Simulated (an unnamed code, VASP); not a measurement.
OsIn2: PBEsol and r²SCAN

The system is a crystal of composition OsIn2. A relaxation of cell and atoms at the r²SCAN level (3 atoms, 6×6×6 k mesh) finished in 41 min in VASP, with 1 MPI rank on an Intel Xeon Platinum 8488C (Sapphire Rapids).

Starting cell: 3 atoms, space group P6/mmm, edges of 3.770, 3.770 and 4.003 Å, angles of 90°, 90° and 120°, 16.42 Å³ per atom. Relaxation of cell and atoms, computed with VASP 6.6.1. Settings: plane waves to 660 eV with PAW (In_d, Os); a 6×6×6 k mesh; no spin polarisation. r²SCAN took 41 min with 1 MPI rank on an Intel Xeon Platinum 8488C (Sapphire Rapids). Result: relaxed volume 18.60 Å³/atom, no gap.

The time of r²SCAN includes a first relaxation with PBE, which took 6.5 min.

Starting cell: 3 atoms, space group P6/mmm, edges of 4.739, 4.739 and 2.822 Å, angles of 90°, 90° and 120°, 18.30 Å³ per atom. Relaxation of cell and atoms, computed with the unnamed code. Settings: plane waves to 420 eV with PAW; a 12×12×14 k mesh; no spin polarisation; PBEsol. Result: relaxed volume 18.26 Å³/atom, no gap.

Each step of the r²SCAN run was launched with:
    mpirun -np 1 vasp_std > vasp.out

Times are wall-clock times, each measured once on a shared host, where other jobs can slow it. The unnamed code was a development build of December 2026. Results belong to these settings; their convergence is not shown here.
